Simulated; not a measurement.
# What r²SCAN0 and CCSD cost for ZnGaH2F

ZnGaH2F (SMILES [F][GaH][ZnH]) has 5 atoms, and is taken here as neutral and with spin multiplicity 3, which need not be its ground state. A run at the CCSD/cc-pVDZ level (94 basis functions) needed 1.8 min, on 2 threads of an Arm Neoverse V2. Every run below took under five minutes.

Neighbour distances: Zn–Ga 2.45 Å, Ga–F 1.78 Å, Ga–H 1.58 Å, Zn–H 1.56 Å. Single point, computed with an electronic-structure code. Settings: cc-pVDZ (94 functions); unrestricted. CCSD (15 frozen orbitals) took 1.8 min on 2 threads of an Arm Neoverse V2. Result: energy −3802.43295 hartree, correlation energy −0.84596 hartree.

Another geometry was used too. Neighbour distances: Zn–Ga 2.45 Å, Ga–F 1.76 Å, Ga–H 1.61 Å, Zn–H 1.68 Å. The geometry need not be a minimum. Single point with forces, computed with an electronic-structure code. Settings: cc-pVDZ (94 functions); unrestricted. r²SCAN0 took 12 s on 2 threads of an Arm Neoverse V2. Result: energy −3805.06984 hartree, dipole 2.98 D.

The CCSD run was launched with `dft run in.yaml --threads 2 --pin off --events-out ev --progress --plain --max-ram 4352MiB`.

Each time is the wall time of a single run on a host shared with other jobs, which makes it rough. The times of the program are those of a development build of December 2026. Unless noted, its times include a search for a lower state from other starts. The results hold for the settings shown, and need not be converged.
